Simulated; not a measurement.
# CH3BClISi at 2 levels of theory: results, times and hardware

CH3BClISi (SMILES ClBC=[SiH]I) has 8 atoms, and is taken here as neutral and with spin multiplicity 3, which need not be its ground state. A run at the PBE0/def2-TZVPD level (249 basis functions) finished in 32 s, on 2 threads of an Arm Neoverse N1.

Neighbour distances include: Si–I 2.43 Å, B–Cl 1.78 Å, Si–C 1.72 Å, B–C 1.51 Å. Single point, run with an electronic-structure code. Settings: def2-TZVPD (249 functions); unrestricted; core potential. PBE0 took 32 s on 2 threads of an Arm Neoverse N1. Result: energy −1111.80692 hartree.

Another geometry was used too. Neighbour distances include: Si–I 2.46 Å, B–Cl 1.72 Å, Si–C 1.77 Å, B–C 1.51 Å. Single point, computed with an electronic-structure code. Settings: def2-SVP (105 functions); unrestricted; no search from other starts; core potential. r²SCAN-D4 took 7.8 s on 2 threads of an Arm Neoverse N1. Result: energy −1111.84330 hartree.

The PBE0/def2-TZVPD run was launched with `dft run input.yaml --threads 2 --pin off --max-ram 4350MiB --events-out events.jsonl --progress --plain --runs-dir runs`.

Times are wall-clock times, each measured once on a shared host, where other jobs can slow it. The program was a development build of December 2026, and later builds may differ in speed. Unless noted, its times include a search for a lower state from other starts. Results belong to these settings; their convergence is not shown here.
